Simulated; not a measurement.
# How long does r²SCAN take for MgAu3?

The system is a crystal of composition MgAu3. A relaxation of cell and atoms at the r²SCAN level (8 atoms, 8×8×8 k mesh) needed 2.5 min, on 1 thread of a virtual AMD Turin (Zen 5). Every run below took under five minutes.

Starting cell: 8 atoms, space group Pm-3n, edges of 5.208 Å, angles of 90°, 17.65 Å³ per atom. Relaxations of cell and atoms, run with an electronic-structure code. Settings: no spin polarisation.

| Method | Basis | k mesh | Relaxed volume (Å³/atom) | Gap (eV) | Wall time | Hardware |
| --- | --- | --- | --- | --- | --- | --- |
| PBE | PAW, 420 eV | 4×4×4 | 18.48 | none | 25 s | 1 thread, Intel Xeon 6975P-C (Granite Rapids) |
| r²SCAN | PAW, 500 eV | 8×8×8 | 17.99 | none | 2.5 min | 1 thread, virtual AMD Turin (Zen 5) |

No ratio is drawn from the two times, since the runs differ in hardware and settings.

The r²SCAN run was launched with `dft run input.yaml --threads 1 --pin off --max-ram 3072MiB --backend cpu --events-out ev --progress --plain --runs-dir out`.

Each time is the wall time of a single run on a shared host, where other jobs can slow it. The times of the program are those of a development build of December 2026. The results hold for the settings shown, and need not be converged.
